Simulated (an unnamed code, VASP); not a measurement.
How long does r²SCAN take for NH23O10?

The system is a disordered cell of composition NH23O10. A relaxation of the atoms at the r²SCAN-D3(BJ) level (34 atoms, 1×1×1 k mesh) finished in 3.5 min in the unnamed code, on 1 thread of an Arm Neoverse V1.

Starting cell: 34 atoms, edges of 6.473 Å, angles of 90°, 7.98 Å³ per atom. Relaxation of the atoms, run with the unnamed code. Settings: plane waves to 500 eV with PAW; a 1×1×1 k mesh; no spin polarisation. r²SCAN-D3(BJ) took 3.5 min on 1 thread of an Arm Neoverse V1. Result: gap 5.35 eV.

Another structure of this composition: 34 atoms, edges of 6.973 Å, angles of 90°, 9.97 Å³ per atom. Single point with forces and stress, run with VASP 6.6.1. Settings: plane waves to 520 eV with PAW (H, N, O); a 1×1×1 k mesh; no spin polarisation; PBEsol. Result: gap 3.51 eV, pressure 0.1 GPa, largest force 4.897 eV/Å.

The forces show that the atoms are well away from equilibrium.

The r²SCAN-D3(BJ) run was launched with:
    dft run input.yaml --threads 1 --pin off --max-ram 3072MiB --backend cpu --events-out ev --progress --plain --runs-dir out

Each time is the wall time of a single run on a host shared with other jobs, which makes it rough. The unnamed code was a development build of December 2026, and later builds may differ in speed. Gaps lie between the cell's highest filled and lowest empty level on the k mesh. The 1×1×1 mesh is coarse, and a denser one would cost more. The results hold for the settings shown, and need not be converged.
